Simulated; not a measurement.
CaF2 at 2 levels of theory: results, times and hardware

The system is a periodic cell of composition CaF2. A run at the PBE0 level (96 atoms, 1×1×1 shifted k mesh) needed 28 min, on 7 threads of an Arm Neoverse V2.

Cell: 96 atoms, space group P1, edges of 10.984, 10.984 and 10.843 Å, angles of 90°, 13.63 Å³ per atom. Single points with forces, populations and analysis of states, run with an electronic-structure code. Settings: plane waves to 420 eV with PAW; a 1×1×1 shifted k mesh; no spin polarisation; symmetry off. Hardware for each run: 7 threads of an Arm Neoverse V2.

Method  Gap (eV)  Largest force (eV/Å)  Wall time  Notes
PBEsol  6.03      5.156                 2.4 min    also stress
PBE0    8.97      5.494                 28 min

No cost ratio is given, since the runs differ in settings. The gap is 2.94 eV wider with PBE0 than with PBEsol. The forces show that the atoms are well away from equilibrium.

The PBE0 run was launched with:
    dft run in.yaml --threads 7 --pin off --max-ram 26600MiB --runs-dir r --events-out ev --progress --plain

Each time is the wall time of a single run on a host shared with other jobs, which makes it rough. The program was a development build of December 2026, and later builds may differ in speed. Gaps are read on the k mesh, which can miss the band edges. The results hold for the settings shown, and need not be converged.
